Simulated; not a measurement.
Timings for Cs2H: PBE, CCSD(T) and more

Cs2H has 3 atoms, and is taken here as neutral and with spin multiplicity 2. A run at the CCSD(T)/def2-TZVPD level (73 basis functions) needed 1.6 s, on 4 threads of an Arm Neoverse V2, building on an earlier run. Every run below took under a minute.

Neighbour distances: Cs–Cs 4.55 Å, Cs–H 2.68 Å. Single points, run with an electronic-structure code. Settings: unrestricted; no search from other starts; core potential. Hardware for each run: 4 threads of an Arm Neoverse V2.

Method     Basis                      Energy (hartree)  Correlation energy (hartree)  Dipole (D)  Wall time  Notes
BLYP-D4    def2-TZVP (64 functions)   −40.81107         –                             –           1.2 s      started from an earlier run
PBE-D4     def2-TZVP (64 functions)   −40.88727         –                             –           0.95 s     started from an earlier run
r²SCAN-D4  def2-TZVP (64 functions)   −40.88878         –                             –           2.2 s      started from an earlier run
BHLYP-D4   def2-TZVP (64 functions)   −40.75794         –                             –           1.3 s      started from an earlier run
PBE0       def2-TZVP (64 functions)   −40.86818         –                             1.55        1.7 s      also forces
ωB97M-V    def2-TZVP (64 functions)   −40.71955         –                             –           13 s       started from an earlier run
B2PLYP     def2-TZVP (64 functions)   −40.70000         –                             –           1.4 s      no frozen orbitals; started from an earlier run
MP2        def2-TZVP (64 functions)   −40.48390         −0.22224                      –           0.20 s     no frozen orbitals; started from an earlier run
RPA@PBE    def2-TZVP (64 functions)   −40.61942         −0.37174                      –           1.1 s      no frozen orbitals; started from an earlier run
CCSD(T)    def2-TZVPD (73 functions)  −40.51718         −0.25384                      –           1.6 s      no frozen orbitals; started from an earlier run

No ratio to PBE-D4/def2-TZVP is drawn for the higher levels, because of different settings or a start from an earlier run.

The CCSD(T)/def2-TZVPD run was launched with:
    dft run in.yaml --threads 4 --pin off --events-out ev --progress --plain --max-ram 3916MiB

Each time is the wall time of a single run on a shared host, where other jobs can slow it. The program was a development build of December 2026, and later builds may differ in speed. Results belong to these settings; their convergence is not shown here.
